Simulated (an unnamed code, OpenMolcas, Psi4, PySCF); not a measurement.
# What PBE and CCSD(T) cost for GeNH4Cl

GeNH4Cl (SMILES [NH2][GeH2][Cl]) has 7 atoms, and is taken here as neutral and with spin multiplicity 1. A run at the CCSD(T)/cc-pVDZ level (79 basis functions) needed 15 s in the unnamed code, on 1 thread of an Arm Neoverse V1. Every run below took under five minutes.

Neighbour distances: Ge–Cl 2.18 Å, Ge–N 1.82 Å, Ge–H 1.53 Å, N–H 1.01 Å. Single points, computed with the unnamed code. Settings: cc-pVDZ (79 functions). Each one ran with 1 thread of an Arm Neoverse V1.

| Method | Energy (hartree) | Correlation energy (hartree) | HOMO–LUMO gap (eV) | Wall time | Notes |
| --- | --- | --- | --- | --- | --- |
| BLYP | −2594.39972 | – | 5.74 | 6.9 s |  |
| PBE | −2593.80297 | – | 5.83 | 6.9 s |  |
| r²SCAN | −2594.31126 | – | 6.48 | 14 s |  |
| HF | −2591.67495 | – | 15.41 | 3.6 s |  |
| B3LYP | −2594.44431 | – | 7.68 | 8.4 s |  |
| HSE06 | −2593.89651 | – | 7.48 | 8.4 s |  |
| ωB97M-V | −2594.21467 | – | 12.58 | 66 s |  |
| PBE-QIDH | −2593.40651 | – | – | 11 s | 15 frozen orbitals |
| MP2 | −2592.10001 | −0.42506 | – | 3.9 s | 15 frozen orbitals |
| RPA@PBE | −2592.34588 | −0.70851 | – | 11 s | 15 frozen orbitals |
| CCSD(T) | −2592.14864 | −0.47369 | – | 15 s | 15 frozen orbitals |

On like hardware and at like settings, PBE-QIDH took about 1.6 times as long as PBE, MP2 about 0.57 times and RPA@PBE about 1.6 times. A ratio under one can come from fewer iterations or a quieter host. No ratio to PBE is drawn for CCSD(T), since the runs differ in settings. MP2 gives 90 % of the correlation energy of CCSD(T).

The geometry is the same as above. Single points, computed with Psi4 1.11. Settings: cc-pVDZ (79 functions).

| Method | Energy (hartree) | Correlation energy (hartree) | HOMO–LUMO gap (eV) | Dipole (D) | Hardware | Notes |
| --- | --- | --- | --- | --- | --- | --- |
| PBE | −2593.80297 | – | 5.83 | 1.96 | 1 thread, Intel Xeon Platinum 8375C (Ice Lake) |  |
| r²SCAN | −2594.31102 | – | 6.48 | 1.99 | 1 thread, AMD EPYC 7571 |  |
| HF | −2591.67495 | – | 15.41 | 1.91 | 1 thread, Intel Xeon 6975P-C (Granite Rapids) |  |
| ωB97M-V | −2594.21467 | – | 12.58 | 1.91 | 1 thread, Intel Xeon 6975P-C (Granite Rapids) |  |
| DSD-PBEP86 | −2593.04617 | – | – | – | 1 thread, Intel Xeon Platinum 8488C (Sapphire Rapids) | 15 frozen orbitals; density fitting for correlation |
| MP2 | −2592.10001 | −0.42506 | – | – | 1 thread, Intel Xeon 6975P-C (Granite Rapids) | 15 frozen orbitals |
| MP3 | −2592.13127 | −0.45632 | – | – | 1 thread, Intel Xeon Platinum 8488C (Sapphire Rapids) | 15 frozen orbitals |
| CCSD | −2592.13735 | −0.46240 | – | – | 1 thread, Intel Xeon 6975P-C (Granite Rapids) | 15 frozen orbitals |

MP2 gives 92 % of the correlation energy of CCSD.

The geometry is the same as above. Single points, run with OpenMolcas 26.06. Settings: cc-pVDZ (79 functions). Each run used 1 thread of an Intel Xeon 6975P-C (Granite Rapids).

| Method | Energy (hartree) | Correlation energy (hartree) | HOMO–LUMO gap (eV) | Dipole (D) | Notes |
| --- | --- | --- | --- | --- | --- |
| PBE | −2593.80297 | – | 5.83 | 1.96 | also forces |
| r²SCAN | −2594.31112 | – | 6.48 | 1.99 | also forces |
| HF | −2591.67495 | – | 15.41 | 1.91 | also forces |
| PBE0 | −2593.90663 | – | 8.26 | 1.95 | also forces |
| B2PLYP | −2593.76508 | – | – | – | 15 frozen orbitals |
| MP2 | −2592.10001 | −0.42506 | – | – | 15 frozen orbitals |
| CCSD(T) | −2592.14864 | −0.47369 | – | – | 15 frozen orbitals |

MP2 gives 90 % of the correlation energy of CCSD(T).

Another geometry was used too. Neighbour distances: Ge–Cl 2.09 Å, Ge–N 1.81 Å, Ge–H 1.50 to 1.52 Å, N–H 1.01 Å. TDDFT calculations with polarisability, run with PySCF 2.14.0 (with in-house routines). Settings: density fitting. Hardware for each run: 1 thread of an Arm Neoverse V2.

| Method | Basis | Lowest singlet excitation (eV) | HOMO–LUMO gap (eV) | Notes |
| --- | --- | --- | --- | --- |
| KT3 | cc-pVTZ (163 functions) | 5.63 | 5.57 | 6 singlets |
| PBE0 | def2-SVPD (117 functions) | 6.21 | 7.58 | 6 singlets and 2 triplets |

The CCSD(T)/cc-pVDZ (unnamed code) run was launched with `dft run input.yaml --threads 1 --pin off --max-ram 3480MiB --events-out events.jsonl --progress --plain --runs-dir runs`.

Each time is the wall time of a single run on a host shared with other jobs, which makes it rough. The unnamed code was a development build of December 2026, and later builds may differ in speed. Unless noted, its times include a search for a lower state from other starts. Results belong to these settings; their convergence is not shown here.
